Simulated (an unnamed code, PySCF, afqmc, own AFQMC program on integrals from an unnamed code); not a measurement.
# Si5H10: results and run times by method

Si5H10 has 15 atoms, and is taken here as neutral and with spin multiplicity 1. A run at the CCSD(T)/def2-TZVPP level (350 basis functions) finished in 13 s in the unnamed code, on one NVIDIA H100 GPU and 1 thread of an AMD EPYC 7R13 (Zen 3).

Neighbour distances: Si–Si 2.35 to 2.37 Å, Si–H 1.50 Å. Single points, run with the unnamed code. Hardware for each run: one NVIDIA H100 GPU and 1 thread of an AMD EPYC 7R13 (Zen 3).

| Method | Basis | Energy (hartree) | Correlation energy (hartree) | Wall time | Notes |
| --- | --- | --- | --- | --- | --- |
| PBE | def2-TZVP (245 functions) | −1452.75993 | – | 3.9 s | unrestricted |
| r²SCAN | def2-TZVP (245 functions) | −1453.38869 | – | 4.7 s | unrestricted |
| HF | def2-SVP (140 functions) | −1450.02416 | – | 2.6 s | unrestricted |
| B3LYP | def2-TZVP (245 functions) | −1453.63014 | – | 4.4 s | unrestricted |
| PBE0 | def2-TZVP (245 functions) | −1452.91274 | – | 6.5 s | unrestricted |
| ωB97M-V | def2-TZVP (245 functions) | −1453.38088 | – | 9.5 s | unrestricted |
| B2PLYP | def2-TZVP (245 functions) | −1452.88900 | – | 5.5 s | 25 frozen orbitals; unrestricted |
| MP2 | def2-QZVPP (650 functions) | −1451.24132 | −0.66451 | 7.0 s | 25 frozen orbitals |
| CCSD(T) | def2-TZVPP (350 functions) | −1451.27912 | −0.74581 | 13 s | 25 frozen orbitals |

No ratio to PBE/def2-TZVP is drawn for the higher levels, because of different settings or searches for a lower state.

The geometry is the same as above. Single point, computed with afqmc (an in-house AFQMC program). Settings: def2-SVP (140 functions); 30 correlated electrons; integrals made beforehand. AFQMC/CISD (phaseless, with the CISD trial state; statistical error 0.34 millihartree) result: energy −1450.63865 hartree.

Neighbour distances: Si–Si 2.35 to 2.37 Å, Si–H 1.50 Å. Single points, computed with the unnamed code. Settings: def2-SVP (140 functions). Each run used 8 threads of an Arm Neoverse V1.

| Method | Energy (hartree) | Correlation energy (hartree) | Wall time | Notes |
| --- | --- | --- | --- | --- |
| PBE | −1452.25275 | – | 0.75 s |  |
| RPA@PBE | −1450.95925 | −0.99387 | 1.6 s | 25 frozen orbitals |

No ratio is drawn from the two times, since the runs differ in settings.

Another geometry was used too. Neighbour distances: Si–Si 2.34 to 2.36 Å, Si–H 1.49 Å. Single points, run with PySCF 2.14.0. Settings: 6-31G* (110 functions).

| Method | Energy (hartree) | Correlation energy (hartree) | HOMO–LUMO gap (eV) | Dipole (D) | Notes |
| --- | --- | --- | --- | --- | --- |
| PBE | −1452.61548 | – | 5.20 | 0.05 |  |
| r²SCAN | −1453.25173 | – | 5.60 | 0.07 |  |
| PBE0 | −1452.77742 | – | 6.98 | 0.07 |  |
| B2PLYP | −1452.69052 | – | – | – | 25 frozen orbitals |
| CCSD(T) | −1450.89247 | −0.50093 | – | – | 25 frozen orbitals |

The CCSD(T)/def2-TZVPP run was launched with `dft run in.yaml --threads 1 --pin off --events-out ev --progress --plain --max-ram 15360MiB --backend cuda --devices 0, --max-vram 18GiB`.

Each time is the wall time of a single run on a host shared with other jobs, which makes it rough. Other jobs may have used the GPU too. The times of the unnamed code are those of a development build of December 2026. Unless noted, its times include a search for a lower state from other starts. The results hold for the settings shown, and need not be converged.
